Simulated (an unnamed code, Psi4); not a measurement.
The cost of calculations on AlH3S3

AlH3S3 (SMILES [SH][Al]([SH])[SH]) has 7 atoms, and is taken here as neutral and with spin multiplicity 1. A run at the CCSD(T)/def2-TZVPP level (210 basis functions) needed 11 s in the unnamed code, on 4 threads of an Intel Xeon 6975P-C (Granite Rapids).

Neighbour distances: Al–S 2.17 to 2.18 Å, S–H 1.34 Å. Single points, computed with the unnamed code. Hardware for each run: 4 threads of an Intel Xeon 6975P-C (Granite Rapids).

Method     Basis                       Energy (hartree)  Correlation energy (hartree)  HOMO–LUMO gap (eV)  Dipole (D)  Wall time  Notes
BLYP-D4    def2-TZVPP (210 functions)  −1439.00543       –                             4.98                –           0.80 s
revPBE-D4  def2-TZVPP (210 functions)  −1438.74465       –                             5.10                –           0.85 s
B97M-V     def2-TZVPP (210 functions)  −1438.63939       –                             5.66                –           2.9 s
r²SCAN-D4  def2-TZVPP (210 functions)  −1438.89574       –                             5.65                1.53        1.8 s      also forces
HSE06-D4   def2-TZVPP (210 functions)  −1438.44675       –                             6.33                –           1.6 s
PBE0-D4    def2-TZVPP (210 functions)  −1438.47519       –                             7.10                –           1.3 s
ωB97X-V    def2-TZVPP (210 functions)  −1438.77693       –                             11.39               –           3.2 s
B2PLYP     def2-TZVPP (210 functions)  −1438.50111       –                             –                   –           1.9 s      20 frozen orbitals
MP2        def2-QZVPP (370 functions)  −1437.15141       −0.65748                      –                   –           6.0 s      20 frozen orbitals
RPA@PBE    def2-TZVPP (210 functions)  −1437.44336       −1.04157                      –                   –           1.6 s      20 frozen orbitals
CCSD(T)    def2-TZVPP (210 functions)  −1437.14507       −0.69138                      –                   –           11 s       20 frozen orbitals

On like hardware and at like settings, B2PLYP/def2-TZVPP took about 0.66 times as long as B97M-V/def2-TZVPP, RPA@PBE/def2-TZVPP about 0.58 times and CCSD(T)/def2-TZVPP about 3.7 times. A ratio under one can come from fewer iterations or a quieter host. No ratio to B97M-V/def2-TZVPP is drawn for MP2/def2-QZVPP, since the runs differ in settings.

Neighbour distances: Al–S 2.17 to 2.18 Å, S–H 1.34 Å. Single points, computed with Psi4 1.11. Settings: density fitting.

Method     Basis                       Energy (hartree)  Correlation energy (hartree)  HOMO–LUMO gap (eV)  Dipole (D)  Notes
PBE-D4     def2-TZVPP (210 functions)  −1438.35314       –                             5.06                1.43
r²SCAN-D4  def2-TZVPP (210 functions)  −1438.89581       –                             5.67                1.51
B3LYP-D4   def2-TZVPP (210 functions)  −1439.08612       –                             6.61                1.45
MP2        def2-QZVPP (370 functions)  −1437.15095       −0.65717                      –                   –           20 frozen orbitals; density fitting for correlation
CCSD(T)    def2-TZVPP (210 functions)  −1437.14599       −0.69243                      –                   –           20 frozen orbitals; density fitting for correlation

No ratio to PBE-D4/def2-TZVPP is drawn for the higher levels, since the runs differ in hardware or settings.

The CCSD(T)/def2-TZVPP (unnamed code) run was launched with:
    dft run in.yaml --threads 4 --pin off --events-out ev --progress --plain --max-ram 10444MiB

Times are wall-clock times, each measured once on a host shared with other jobs, which makes it rough. The unnamed code was a development build of December 2026, and later builds may differ in speed. Unless noted, its times include a search for a lower state from other starts. Results belong to these settings; their convergence is not shown here.
